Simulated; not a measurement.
# PdGe6: results and run times by method

The system is a crystal of composition PdGe6. A run at the r²SCAN level (14 atoms, 6×6×4 k mesh) needed 71 s, on 1 thread of an Intel Xeon 6975P-C (Granite Rapids). Every run below took under five minutes.

Cell: 14 atoms, space group Cmcm, edges of 6.035, 6.035 and 7.436 Å, angles of 90°, 90° and 89.1°, 19.34 Å³ per atom. Single points with forces and stress, computed with an electronic-structure code. Settings: a 6×6×4 k mesh; no spin polarisation. Hardware for each run: 1 thread of an Intel Xeon 6975P-C (Granite Rapids).

| Method | Basis | Gap (eV) | Pressure (GPa) | Largest force (eV/Å) | Wall time | Notes |
| --- | --- | --- | --- | --- | --- | --- |
| PBE | PAW, 420 eV | none | 0.0 | 0.003 | 3.0 min | also bands on a path, DOS, populations and fields on a grid |
| r²SCAN | PAW, 500 eV | none | −2.7 | 0.196 | 71 s |  |

No ratio is drawn from the two times, since the runs differ in settings.

The r²SCAN run was launched with `dft run input.yaml --threads 1 --pin off --max-ram 2560MiB --backend cpu --events-out ev --progress --plain --runs-dir out`.

Times are wall-clock times, each measured once on a host shared with other jobs, which makes it rough. The program was a development build of December 2026, and later builds may differ in speed. The results hold for the settings shown, and need not be converged.
